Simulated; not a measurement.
# How long does PBE0 take for B6N?

B6N has 7 atoms, and is taken here with a charge of −1 and with spin multiplicity 1. A run at the PBE0-D4/def2-TZVPD level (259 basis functions) finished in 12 s, on 4 threads of an Arm Neoverse V1. Every run below took under a minute.

Neighbour distances: B–N 1.34 Å, B–B 1.52 to 1.90 Å. Single points, computed with an electronic-structure code. Settings: def2-TZVPD (259 functions); no search from other starts. Each one ran with 4 threads of an Arm Neoverse V1.

| Method | Energy (hartree) | HOMO–LUMO gap (eV) | Wall time | Notes |
| --- | --- | --- | --- | --- |
| PBE-D4 | −203.48161 | – | 10 s | started from an earlier run |
| PBE0-D4 | −203.48754 | 1.32 | 12 s |  |
| ωB97X-V | −203.67644 | 5.09 | 22 s | started from an earlier run |

No ratio to PBE-D4 is drawn for PBE0-D4 or ωB97X-V, because of different settings or a start from an earlier run. The highest filled level lies above zero in at least one run, where the extra charge is then held only by the finite basis.

The PBE0-D4 run was launched with `dft run in.yaml --threads 4 --pin off --events-out ev --progress --plain --max-ram 4787MiB`.

Times are wall-clock times, each measured once on a shared host, where other jobs can slow it. The times of the program are those of a development build of December 2026. Results belong to these settings; their convergence is not shown here.
